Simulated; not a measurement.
# What PBE and CCSDTQ cost for Al2Ge

Al2Ge has 3 atoms, and is taken here with a charge of +1 and with spin multiplicity 2. A run at the CCSDTQ/cc-pVDZ level (63 basis functions) took 68 s, on one NVIDIA H100 GPU and 2 threads of an AMD EPYC 7R13 (Zen 3). Every run below took under five minutes.

Neighbour distances: Al–Ge 2.43 Å, Al–Al 2.45 Å. Single points, run with an electronic-structure code. Settings: cc-pVDZ (63 functions).

| Method | Energy (hartree) | Correlation energy (hartree) | Wall time | Hardware | Notes |
| --- | --- | --- | --- | --- | --- |
| PBE | −2560.93796 | – | 19 s | 1 thread, AMD EPYC 7R13 (Zen 3) | unrestricted |
| r²SCAN | −2561.44362 | – | 57 s | 1 thread, AMD EPYC 7R13 (Zen 3) | unrestricted; also forces |
| HF | −2558.88358 | – | 13 s | 1 thread, AMD EPYC 7R13 (Zen 3) | unrestricted |
| B3LYP | −2561.59395 | – | 14 s | 1 thread, AMD EPYC 7R13 (Zen 3) | unrestricted |
| BHLYP | −2561.48981 | – | 20 s | 1 thread, AMD EPYC 7R13 (Zen 3) | unrestricted |
| ωB97M-V | −2561.37198 | – | 23 s | 1 thread, AMD EPYC 7R13 (Zen 3) | unrestricted; also forces |
| B2PLYP | −2560.85067 | – | 29 s | 1 thread, AMD EPYC 7R13 (Zen 3) | 24 frozen orbitals; unrestricted |
| RPA@PBE | −2559.15889 | −0.32541 | 22 s | 1 thread, AMD EPYC 7R13 (Zen 3) | 24 frozen orbitals; unrestricted |
| CCSD(T) | −2559.07537 | −0.21989 | 51 s | 1 thread, AMD EPYC 7R13 (Zen 3) | 24 frozen orbitals; restricted open-shell; also forces |
| CCSDT(Q) | −2559.07863 | −0.22315 | 87 s | 1 thread, AMD EPYC 7R13 (Zen 3) | 24 frozen orbitals; restricted open-shell |
| CCSDTQ | −2559.07861 | −0.22313 | 68 s | 1 × NVIDIA H100 + 2 threads, AMD EPYC 7R13 (Zen 3) | 24 frozen orbitals; restricted open-shell |

No ratio to PBE is drawn for the higher levels, because of different hardware or settings or searches for a lower state. ⟨S²⟩ of the unrestricted determinant reaches 1.92, against 0.75 for a pure spin state. CCSDTQ lies 3.24 millihartree below CCSD(T). The T1 diagnostic reaches 0.046, so coupled cluster is less dependable here than usual.

The CCSDTQ run was launched with `dft run in.yaml --threads 2 --pin off --events-out ev --progress --plain --max-ram 16896MiB --backend cuda --devices 0, --max-vram 18GiB`.

Times are wall-clock times, each measured once on a host shared with other jobs, which makes it rough. Other jobs may have used the GPU too. The program was a development build of December 2026, and later builds may differ in speed. Unless noted, its times include a search for a lower state from other starts. The results hold for the settings shown, and need not be converged.
